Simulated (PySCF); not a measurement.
# What BP86 and ωB97X cost for C3H5F3NO

C3H5F3NO (SMILES CC(N)([O-])C(F)(F)F) has 13 atoms, and is taken here with a charge of −1 and with spin multiplicity 1. A run at the ωB97X-D3(BJ)/ma-def2-TZVP level (310 basis functions) needed 25 s in PySCF, on 1 thread of an Arm Neoverse V1. Every run below took under a minute.

Neighbour distances include: C–F 1.35 to 1.36 Å, C–O 1.31 Å, C–N 1.51 Å, C–C 1.55 to 1.57 Å. Single points, run with PySCF 2.14.0 (with in-house routines). Settings: ma-def2-TZVP (310 functions); density fitting. Hardware for each run: 1 thread of an Arm Neoverse V1.
- BP86: 50 s; energy −547.11089 hartree, HOMO–LUMO gap 2.64 eV
- ωB97X-D3(BJ): 25 s; energy −547.21600 hartree, HOMO–LUMO gap 7.51 eV

No cost ratio is given, because of possibly different loads on the hosts. The highest filled level lies above zero in at least one run, where the extra charge is then held only by the finite basis.

Times are wall-clock times, each measured once on a shared host, where other jobs can slow it. The results hold for the settings shown, and need not be converged.
